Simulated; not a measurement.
# How long does CCSD(T) take for C2H2BO?

C2H2BO has 6 atoms, and is taken here as neutral and with spin multiplicity 2. A run at the CCSD(T)/def2-TZVPP level (152 basis functions) took 83 s, on 2 threads of an Arm Neoverse V1. Every run below took under five minutes.

Neighbour distances include: C–O 1.46 Å, B–O 1.34 Å, C–C 1.31 Å, B–C 1.48 Å. Single points, run with an electronic-structure code. Settings: def2-TZVPP (152 functions); unrestricted. Hardware for each run: 2 threads of an Arm Neoverse V1.
- PBE-D4: 2.6 s; energy −177.22396 hartree
- r²SCAN-D4: 5.5 s; energy −177.34050 hartree
- B3LYP-D4: 3.0 s; energy −177.44635 hartree
- PBE0-D4: 3.2 s; energy −177.22723 hartree
- ωB97M-V: 10 s; energy −177.37086 hartree
- CCSD(T) (4 frozen orbitals): 83 s; energy −177.06154 hartree, correlation energy −0.65838 hartree

No ratio to PBE-D4 is drawn for the higher levels, because of different settings or searches for a lower state.

The CCSD(T) run was launched with `dft run in.yaml --threads 2 --pin off --events-out ev --progress --plain --max-ram 4352MiB`.

Times are wall-clock times, each measured once on a host shared with other jobs, which makes it rough. The program was a development build of December 2026, and later builds may differ in speed. Unless noted, its times include a search for a lower state from other starts. Results belong to these settings; their convergence is not shown here.
